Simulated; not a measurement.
# Na6Pb: results and run times by method

Na6Pb has 7 atoms, and is taken here with a charge of +1 and with spin multiplicity 2. A run at the CCSD(T)/def2-SVP level (116 basis functions) needed 1.9 min, on 4 threads of an Arm Neoverse V2, building on an earlier run. Every run below took under five minutes.

Neighbour distances: Na–Pb 2.98 Å, Na–Na 4.14 Å. Single points, run with an electronic-structure code. Settings: unrestricted; no search from other starts; core potential; started from an earlier run. Each one ran with 4 threads of an Arm Neoverse V2.

| Method | Basis | Energy (hartree) | Correlation energy (hartree) | Wall time | Notes |
| --- | --- | --- | --- | --- | --- |
| BLYP-D4 | def2-TZVP (242 functions) | −1166.58480 | – | 9.5 s |  |
| PBE-D4 | def2-TZVP (242 functions) | −1165.94966 | – | 8.5 s | also forces |
| r²SCAN-D4 | def2-TZVP (242 functions) | −1166.51392 | – | 20 s |  |
| B3LYP-D4 | def2-TZVP (242 functions) | −1166.75547 | – | 17 s |  |
| PBE0-D4 | def2-TZVP (242 functions) | −1166.00335 | – | 18 s |  |
| MP2 | def2-TZVP (242 functions) | −1164.39872 | −1.46896 | 13 s | 10 frozen orbitals |
| CCSD(T) | def2-SVP (116 functions) | −1162.77665 | −0.19880 | 1.9 min | 10 frozen orbitals |

No ratio to PBE-D4/def2-TZVP is drawn for the higher levels, since the runs differ in settings. ⟨S²⟩ of the unrestricted determinant reaches 0.98, against 0.75 for a pure spin state.

The CCSD(T)/def2-SVP run was launched with `dft run in.yaml --threads 4 --pin off --events-out ev --progress --plain --max-ram 4787MiB`.

Times are wall-clock times, each measured once on a shared host, where other jobs can slow it. The program was a development build of December 2026, and later builds may differ in speed. Results belong to these settings; their convergence is not shown here.
